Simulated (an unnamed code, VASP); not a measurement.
# How long does r²SCAN take for ZrNbN3?

The system is a crystal of composition ZrNbN3. A relaxation of cell and atoms at the r²SCAN+rVV10 level (10 atoms, 8×8×4 k mesh) finished in 92 s in the unnamed code, on 4 threads of an Arm Neoverse V2.

Starting cell: 10 atoms, space group Cmcm, edges of 5.137, 5.137 and 7.367 Å, angles of 90°, 90° and 145.6°, 10.97 Å³ per atom. Relaxation of cell and atoms, run with the unnamed code. Settings: plane waves to 500 eV with PAW; an 8×8×4 k mesh; no spin polarisation. r²SCAN+rVV10 took 92 s on 4 threads of an Arm Neoverse V2. Result: relaxed volume 11.13 Å³/atom, no gap.

The cell is the same as at the start above. Single point with forces and stress, run with VASP 6.6.1. Settings: plane waves to 600 eV with PAW (N, Nb_sv, Zr_sv); an 8×8×4 k mesh; no spin polarisation; PBEsol, with 1 MPI rank on an Intel Xeon Platinum 8488C (Sapphire Rapids). Result: no gap, pressure −0.2 GPa, largest force 0.050 eV/Å.

The r²SCAN+rVV10 run was launched with `dft run input.yaml --threads 4 --pin off --max-ram 4608MiB --backend cpu --events-out ev --progress --plain --runs-dir out`.

Times are wall-clock times, each measured once on a host shared with other jobs, which makes it rough. The times of the unnamed code are those of a development build of December 2026. Results belong to these settings; their convergence is not shown here.
